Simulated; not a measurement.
# The cost of calculations on C6H7NS

C6H7NS (SMILES C=CC(C#N)=C(C)S) has 15 atoms, and is taken here as neutral and with spin multiplicity 1. A run at the CCSD(T)/def2-SVP level (151 basis functions) needed 1.8 min, on 2 threads of an Intel Xeon at 2.5 GHz (Skylake/Cascade Lake).

Neighbour distances include: C–S 1.76 Å, C–N 1.17 Å, C–C 1.35 to 1.50 Å, S–H 1.35 Å. Single points, run with an electronic-structure code. Hardware for each run: 2 threads of an Intel Xeon at 2.5 GHz (Skylake/Cascade Lake).

| Method | Basis | Energy (hartree) | Correlation energy (hartree) | Wall time | Notes |
| --- | --- | --- | --- | --- | --- |
| MP2 | def2-TZVPP (357 functions) | −684.66136 | −1.33092 | 55 s | 12 frozen orbitals |
| CCSD(T) | def2-SVP (151 functions) | −684.06601 | −1.19366 | 1.8 min | 12 frozen orbitals |

No ratio is drawn from the two times, since the runs differ in settings.

Another geometry was used too. Neighbour distances include: C–S 1.76 Å, C–N 1.15 Å, C–C 1.33 to 1.49 Å, S–H 1.33 Å. Single point, computed with an electronic-structure code. Settings: def2-SVP (151 functions); no search from other starts. r²SCAN-D4 took 10 s on 2 threads of an Intel Xeon at 2.5 GHz (Skylake/Cascade Lake). Result: energy −685.20887 hartree, HOMO–LUMO gap 3.54 eV.

The CCSD(T)/def2-SVP run was launched with `dft run input.yaml --threads 2 --pin off --max-ram 5220MiB --events-out events.jsonl --progress --plain --runs-dir runs`.

Times are wall-clock times, each measured once on a shared host, where other jobs can slow it. The times of the program are those of a development build of December 2026. Unless noted, its times include a search for a lower state from other starts. The results hold for the settings shown, and need not be converged.
